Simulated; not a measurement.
What PBE and CCSD(T) cost for C3H6BClO

C3H6BClO (SMILES C=CB(Cl)CO) has 12 atoms, and is taken here as neutral and with spin multiplicity 1. A run at the CCSD(T)/def2-TZVPP level (281 basis functions) took 5.6 min, on 4 threads of an Arm Neoverse V1. Every run below took under ten minutes.

Neighbour distances include: B–Cl 1.77 Å, C–O 1.42 Å, C–C 1.33 Å, B–C 1.54 to 1.57 Å. Single points, computed with an electronic-structure code. Each run used 4 threads of an Arm Neoverse V1.

Method     Basis                       Energy (hartree)  Correlation energy (hartree)  HOMO–LUMO gap (eV)  Dipole (D)  Wall time  Notes
PBE-D4     def2-TZVPP (281 functions)  −677.85685        –                             3.10                1.74        3.2 s      also forces
r²SCAN-D4  def2-TZVPP (281 functions)  −678.16356        –                             3.63                1.81        6.0 s      also forces
B3LYP-D4   def2-TZVPP (281 functions)  −678.35978        –                             5.20                1.82        6.5 s      also forces
PBE0-D4    def2-TZVPP (281 functions)  −677.91435        –                             5.62                –           3.8 s
ωB97X-V    def2-TZVPP (281 functions)  −678.18571        –                             10.29               –           9.5 s
B2PLYP     def2-TZVPP (281 functions)  −678.00598        –                             –                   –           7.5 s      10 frozen orbitals
MP2        def2-QZVPP (535 functions)  −677.37698        −1.09188                      –                   –           45 s       10 frozen orbitals
CCSD(T)    def2-TZVPP (281 functions)  −677.37388        −1.11105                      –                   –           5.6 min    10 frozen orbitals

With matching settings and hardware, r²SCAN-D4/def2-TZVPP took about 1.9 times as long as PBE-D4/def2-TZVPP, and B3LYP-D4/def2-TZVPP about 2.1 times. No ratio to PBE-D4/def2-TZVPP is drawn for the other higher levels, since the runs differ in settings.

The CCSD(T)/def2-TZVPP run was launched with:
    dft run in.yaml --threads 4 --pin off --events-out ev --progress --plain --max-ram 10444MiB

Times are wall-clock times, each measured once on a host shared with other jobs, which makes it rough. The program was a development build of December 2026, and later builds may differ in speed. Unless noted, its times include a search for a lower state from other starts. Results belong to these settings; their convergence is not shown here.
